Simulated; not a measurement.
# Na2YbO2: results and run times by method

The system is a crystal of composition Na2YbO2. A run at the r²SCAN level (5 atoms, 12×12×4 k mesh) finished in 2.1 min, on 1 thread of an Arm Neoverse V1.

Starting cell: 5 atoms, space group P-3m1, edges of 3.424, 3.424 and 8.855 Å, angles of 90°, 90° and 120°, 17.98 Å³ per atom. Relaxation of cell and atoms, run with an electronic-structure code. Further output: populations. Settings: plane waves to 420 eV with PAW; a 12×12×4 k mesh; spin-polarised. PBE took 2.6 min on 1 thread of an Arm Neoverse V1. Result: relaxed volume 18.04 Å³/atom, no gap, net moment 0.69 μB.

Another cell: 5 atoms, space group P-3m1, edges of 3.416, 3.416 and 8.933 Å, angles of 90°, 90° and 120°, 18.06 Å³ per atom. Single point with forces, stress and populations, computed with an electronic-structure code. Settings: plane waves to 500 eV with PAW; a 12×12×4 k mesh; spin-polarised. r²SCAN took 2.1 min on 1 thread of an Arm Neoverse V1. Result: no gap, pressure −2.3 GPa, largest force 0.345 eV/Å, net moment 0.75 μB.

The r²SCAN run was launched with `dft run input.yaml --threads 1 --pin off --max-ram 2560MiB --backend cpu --events-out ev --progress --plain --runs-dir out`.

Times are wall-clock times, each measured once on a shared host, where other jobs can slow it. The program was a development build of December 2026, and later builds may differ in speed. With spin, its times can include a search for a lower state. Some runs may not have reached the lowest state. The results hold for the settings shown, and need not be converged.
